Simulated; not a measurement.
# What HF and r²SCAN cost for C2H9Si2

C2H9Si2 (SMILES CC[SiH2][SiH2+]) has 13 atoms, and is taken here with a charge of +1 and with spin multiplicity 1. A run at the r²SCAN-D4/def2-SVP level (109 basis functions) needed 1.6 s, on 2 threads of an AMD EPYC 7R43 (Zen 3). Every run below took under ten seconds.

Neighbour distances include: Si–Si 2.39 Å, Si–C 1.91 Å, C–C 1.53 Å, Si–H 1.47 Å. Single points, run with an electronic-structure code. Hardware for each run: 2 threads of an AMD EPYC 7R43 (Zen 3).

| Method | Basis | Energy (hartree) | Wall time | Notes |
| --- | --- | --- | --- | --- |
| r²SCAN-D4 | def2-SVP (109 functions) | −659.93476 | 1.6 s | no search from other starts |
| HF | STO-3G (37 functions) | −651.07648 | 0.20 s |  |

No ratio is drawn from the two times, since the runs differ in settings.

The r²SCAN-D4/def2-SVP run was launched with `dft run input.yaml --threads 2 --pin off --max-ram 4350MiB --events-out events.jsonl --progress --plain --runs-dir runs`.

Times are wall-clock times, each measured once on a shared host, where other jobs can slow it. The program was a development build of December 2026, and later builds may differ in speed. Unless noted, its times include a search for a lower state from other starts. Results belong to these settings; their convergence is not shown here.
